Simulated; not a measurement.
# Timings for Rb3K2: PBE, r²SCAN and more

The system is a crystal of composition Rb3K2. A run at the r²SCAN level (5 atoms, 6×6×4 k mesh) needed 4.4 min, on 1 thread of an Intel Xeon at 2.7 GHz. Every run below took under five minutes.

Cell: 5 atoms, space group P-3m1, edges of 7.592, 7.592 and 9.441 Å, angles of 90°, 90° and 120°, 94.26 Å³ per atom. Single points with forces, stress, bands on a path, DOS, Bader charges, populations and fields on a grid, computed with an electronic-structure code. Settings: a 6×6×4 k mesh; no spin polarisation. Each one ran with 1 thread of an Intel Xeon at 2.7 GHz.
- LDA (plane waves to 420 eV with PAW): 2.4 min; no gap, pressure −0.4 GPa, largest force 0.018 eV/Å
- PBE (plane waves to 420 eV with PAW): 2.5 min; no gap, pressure 0.0 GPa, largest force 0.001 eV/Å
- r²SCAN (plane waves to 500 eV with PAW): 4.4 min; no gap, pressure 0.1 GPa, largest force 0.003 eV/Å

No ratio to PBE is drawn for r²SCAN, since the runs differ in settings.

The r²SCAN run was launched with `dft run input.yaml --threads 1 --pin off --max-ram 2560MiB --backend cpu --events-out ev --progress --plain --runs-dir out`.

Times are wall-clock times, each measured once on a host shared with other jobs, which makes it rough. The times of the program are those of a development build of December 2026. The results hold for the settings shown, and need not be converged.
